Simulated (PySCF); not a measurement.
# How long does PBE0 take for C6H8BrOP?

C6H8BrOP (SMILES CCc1oc(Br)c(C)p1) has 17 atoms, and is taken here as neutral and with spin multiplicity 1. An NMR calculation at the PBE0/pcSseg-1 level (224 basis functions) took 48 s in PySCF, on 1 thread of an Intel Xeon Platinum 8488C (Sapphire Rapids).

Neighbour distances include: C–Br 1.86 Å, C–P 1.71 to 1.79 Å, C–O 1.34 to 1.35 Å, C–C 1.36 to 1.53 Å. NMR calculations, run with PySCF 2.14.0 (with in-house routines). Settings: pcSseg-1 (224 functions); density fitting. Each run used 1 thread of an Intel Xeon Platinum 8488C (Sapphire Rapids).
- PBE0 (continuum solvent, chloroform): 48 s; mean C shielding 91.5 ppm, mean H shielding 29.18 ppm, HOMO–LUMO gap 5.60 eV
- ωB97X-D: 61 s; mean C shielding 90.8 ppm, mean H shielding 29.40 ppm, HOMO–LUMO gap 9.06 eV

No cost ratio is given, since the runs differ in settings.

Times are wall-clock times, each measured once on a host shared with other jobs, which makes it rough. The results hold for the settings shown, and need not be converged.
